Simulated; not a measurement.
What LDA and CCSD(T) cost for MoH2O3ClF

MoH2O3ClF (SMILES [O]=[Mo]([OH])([OH])([F])[Cl]) has 8 atoms, and is taken here as neutral and with spin multiplicity 1. A run at the CCSD(T)/def2-TZVPP level (250 basis functions) finished in 9.3 min, on 4 threads of an Arm Neoverse V2. Every run below took under ten minutes.

Neighbour distances: Mo–Cl 2.28 Å, Mo–F 1.87 Å, Mo–O 1.65 to 1.90 Å, O–H 0.96 Å. Single points, computed with an electronic-structure code. Settings: def2-TZVPP (250 functions); core potential. Each one ran with 4 threads of an Arm Neoverse V2.

Method      Energy (hartree)  Correlation energy (hartree)  HOMO–LUMO gap (eV)  Dipole (D)  Wall time  Notes
LDA         −851.70249        –                             3.03                –           1.8 s
revPBE-D4   −855.41173        –                             3.08                –           3.1 s
B97M-V      −855.29345        –                             3.48                –           12 s
r²SCAN-D4   −855.38684        –                             3.38                2.67        8.0 s      also forces
HSE06-D4    −854.97908        –                             4.39                –           5.5 s
PBE0-D4     −855.00100        –                             5.17                –           4.8 s
r²SCAN0-D4  −855.24084        –                             5.41                –           8.0 s
B2PLYP      −855.10157        –                             –                   –           13 s       9 frozen orbitals
MP2         −855.75671        −1.78861                      –                   –           16 s       9 frozen orbitals; scalar-relativistic; also forces
RPA@PBE     −854.94827        −2.57429                      –                   –           9.5 s      9 frozen orbitals
CCSD(T)     −854.30358        −1.81433                      –                   –           9.3 min    9 frozen orbitals

With matching settings and hardware, B2PLYP took about 6.9 times as long as LDA, RPA@PBE about 5.3 times and CCSD(T) about 310 times. No ratio to LDA is drawn for r²SCAN-D4 or MP2, since the runs differ in settings.

The CCSD(T) run was launched with:
    dft run in.yaml --threads 4 --pin off --events-out ev --progress --plain --max-ram 11315MiB

Each time is the wall time of a single run on a host shared with other jobs, which makes it rough. The program was a development build of December 2026, and later builds may differ in speed. Unless noted, its times include a search for a lower state from other starts. Results belong to these settings; their convergence is not shown here.
